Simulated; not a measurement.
# CH6AsCuO at 3 levels of theory: results, times and hardware

CH6AsCuO has 10 atoms, and is taken here as neutral and with spin multiplicity 3, which need not be its ground state. A run at the PBE0-D4/def2-TZVP level (191 basis functions) finished in 45 s, on 4 threads of an Arm Neoverse N1. Every run below took under a minute.

Neighbour distances include: Cu–As 2.22 Å, Cu–O 1.77 Å, C–O 1.38 Å, As–H 1.51 Å. Single points, computed with an electronic-structure code. Settings: def2-TZVP (191 functions); unrestricted; no search from other starts. Hardware for each run: 4 threads of an Arm Neoverse N1.

| Method | Energy (hartree) | Wall time | Notes |
| --- | --- | --- | --- |
| PBE-D4 | −3992.53492 | 20 s | started from an earlier run |
| r²SCAN-D4 | −3993.16178 | 45 s | started from an earlier run |
| PBE0-D4 | −3992.58744 | 45 s |  |

No ratio to PBE-D4 is drawn for r²SCAN-D4 or PBE0-D4, because of different settings or a start from an earlier run.

The PBE0-D4 run was launched with `dft run in.yaml --threads 4 --pin off --events-out ev --progress --plain --max-ram 3916MiB`.

Times are wall-clock times, each measured once on a host shared with other jobs, which makes it rough. The program was a development build of December 2026, and later builds may differ in speed. The results hold for the settings shown, and need not be converged.
